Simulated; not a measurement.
# What r²SCAN and HSE06 cost for Ga32BAs32

The system is a supercell of composition Ga32BAs32 with a charge of +2 per cell. A run at the HSE06 level (65 atoms, 1×1×1 shifted k mesh) took 86 s, on one NVIDIA GB200 GPU and 8 threads of an Arm Neoverse V2. Every run below took under five minutes.

Cell: 65 atoms, edges of 11.320 Å, angles of 90°, 22.32 Å³ per atom. Single points with forces, populations and analysis of states, computed with an electronic-structure code. Settings: a 1×1×1 shifted k mesh; spin-polarised; symmetry off. Hardware for each run: one NVIDIA GB200 GPU and 8 threads of an Arm Neoverse V2.
- r²SCAN (plane waves to 500 eV with PAW): 9.3 s; gap 0.46 eV, largest force 0.070 eV/Å, net moment 1.00 μB
- HSE06 (plane waves to 420 eV with PAW): 86 s; largest force 0.068 eV/Å

No ratio is drawn from the two times, since the runs differ in settings. At one k point in this cell, the results of HSE06 may be off.

The HSE06 run was launched with `dft run in.yaml --threads 8 --pin off --max-ram 118750MiB --runs-dir r --events-out ev --progress --plain --backend cuda --devices 0, --max-vram 170GiB`.

Times are wall-clock times, each measured once on a host shared with other jobs, which makes it rough. Other jobs may have used the GPU too. The times of the program are those of a development build of December 2026. With spin, its times can include a search for a lower state. Gaps lie between the cell's highest filled and lowest empty level on the k mesh. Results belong to these settings; their convergence is not shown here.
